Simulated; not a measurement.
# How long does HSE06 take for OsCl2?

The system is a slab of composition OsCl2. A run at the HSE06 level (3 atoms, 6×6×1 k mesh) took 28 s, on one NVIDIA H100 GPU and 2 threads of an AMD EPYC 7R13 (Zen 3). Every run below took under a minute.

Cell: 3 atoms, edges of 3.123, 3.123 and 31.195 Å, angles of 90°, 90° and 120°. Single points with forces and stress, computed with an electronic-structure code. Settings: no spin polarisation.

| Method | Basis | k mesh | Gap (eV) | Largest force (eV/Å) | Wall time | Hardware | Notes |
| --- | --- | --- | --- | --- | --- | --- | --- |
| PBE | PAW, 420 eV | 12×12×1 | none | 0.242 | 7.0 s | 2 threads, AMD EPYC 7R13 (Zen 3) | also bands on a path |
| r²SCAN | PAW, 500 eV | 12×12×1 | none | 0.000 | 11 s | 2 threads, AMD EPYC 7R13 (Zen 3) | also bands on a path |
| HSE06 | PAW, 420 eV | 6×6×1 | none | 0.494 | 28 s | 1 × NVIDIA H100 + 2 threads, AMD EPYC 7R13 (Zen 3) | also fields on a grid |

No ratio to PBE is drawn for r²SCAN or HSE06, since the runs differ in hardware or settings.

Another structure of this composition, at the start: 3 atoms, edges of 3.068, 3.068 and 30.099 Å, angles of 90°, 90° and 120°. Relaxation of the atoms and part of the cell, run with an electronic-structure code. Settings: plane waves to 500 eV with PAW; a 12×12×1 k mesh; no spin polarisation. r²SCAN took 6.5 s on one NVIDIA H100 GPU and 2 threads of an AMD EPYC 7R13 (Zen 3). Result: no gap.

The r²SCAN (single point) run was launched with `dft run input.yaml --threads 2 --pin off --max-ram 18432MiB --backend cpu --events-out ev --progress --plain --runs-dir out`.

Times are wall-clock times, each measured once on a shared host, where other jobs can slow it. Other jobs may have used the GPU too. The times of the program are those of a development build of December 2026. The results hold for the settings shown, and need not be converged.
